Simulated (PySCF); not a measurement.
The cost of calculations on C3H9AsSi

C3H9AsSi (SMILES C=CC[SiH2][AsH2]) has 14 atoms, and is taken here as neutral and with spin multiplicity 1. An NMR calculation at the B3LYP/pcSseg-1 level (161 basis functions) took 32 s in PySCF, on 1 thread of an Arm Neoverse N1. Every run below took under a minute.

Neighbour distances include: Si–As 2.37 Å, Si–C 1.90 Å, C–C 1.34 to 1.49 Å, As–H 1.53 Å. NMR calculations, computed with PySCF 2.14.0 (with in-house routines). Settings: pcSseg-1 (161 functions); density fitting. Each run used 1 thread of an Arm Neoverse N1.

Method     Mean C shielding (ppm)  Mean H shielding (ppm)  HOMO–LUMO gap (eV)  Wall time
B97-D      87.5                    27.80                   5.24                40 s
PBE        85.2                    27.50                   5.19                40 s
B3LYP      83.5                    27.81                   6.83                32 s
CAM-B3LYP  85.4                    27.76                   9.69                44 s
PBE0       89.1                    27.61                   7.26                32 s

On like hardware and at like settings, PBE0 took about 0.79 times as long as PBE. A ratio under one can come from fewer iterations or a quieter host.

Each time is the wall time of a single run on a shared host, where other jobs can slow it. Results belong to these settings; their convergence is not shown here.
